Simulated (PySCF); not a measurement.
# C4H4FNOSe: results and run times by method

C4H4FNOSe (SMILES COc1n[se]cc1F) has 12 atoms, and is taken here as neutral and with spin multiplicity 1. An NMR calculation at the PBE0/pcSseg-1 level (180 basis functions) took 51 s in PySCF, on 1 thread of an Intel Xeon at 2.5 GHz.

Neighbour distances include: N–Se 1.78 Å, C–Se 1.84 Å, C–F 1.34 Å, C–O 1.33 to 1.42 Å. NMR calculation, computed with PySCF 2.14.0 (with in-house routines). Settings: pcSseg-1 (180 functions); density fitting. PBE0 took 51 s on 1 thread of an Intel Xeon at 2.5 GHz. Result: mean C shielding 58.2 ppm, mean H shielding 26.48 ppm, HOMO–LUMO gap 5.74 eV.

Another geometry was used too. Neighbour distances include: N–Se 1.81 Å, C–Se 1.86 Å, C–F 1.32 Å, C–O 1.33 to 1.41 Å. TDDFT calculation with polarisability, run with PySCF 2.14.0 (with in-house routines). Settings: def2-SVPD (219 functions); density fitting; continuum solvent, water. CAM-B3LYP (6 singlets) took 58 s on 1 thread of an Intel Xeon Platinum 8488C (Sapphire Rapids). Result: lowest singlet excitation 4.66 eV, HOMO–LUMO gap 7.98 eV.

Times are wall-clock times, each measured once on a host shared with other jobs, which makes it rough. Results belong to these settings; their convergence is not shown here.
